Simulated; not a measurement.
# How long does r²SCAN take for C6H6Se?

C6H6Se (SMILES C#CC1=CC[Se]C1) has 13 atoms, and is taken here as neutral and with spin multiplicity 1. A run at the r²SCAN-D4/def2-SVP level (146 basis functions) took 1.7 s, on 4 threads of an Intel Xeon Platinum 8175M (Skylake). Every run below took under ten seconds.

Neighbour distances: C–Se 1.98 Å, C–C 1.20 to 1.50 Å, C–H 1.05 to 1.09 Å. Single points, run with an electronic-structure code. Hardware for each run: 4 threads of an Intel Xeon Platinum 8175M (Skylake).

| Method | Basis | Energy (hartree) | Wall time | Notes |
| --- | --- | --- | --- | --- |
| r²SCAN-D4 | def2-SVP (146 functions) | −2633.10295 | 1.7 s | no search from other starts |
| HF | STO-3G (54 functions) | −2601.38414 | 0.34 s |  |

No ratio is drawn from the two times, since the runs differ in settings.

The r²SCAN-D4/def2-SVP run was launched with `dft run input.yaml --threads 4 --pin off --max-ram 7830MiB --events-out events.jsonl --progress --plain --runs-dir runs`.

Times are wall-clock times, each measured once on a host shared with other jobs, which makes it rough. The program was a development build of December 2026, and later builds may differ in speed. Unless noted, its times include a search for a lower state from other starts. The results hold for the settings shown, and need not be converged.
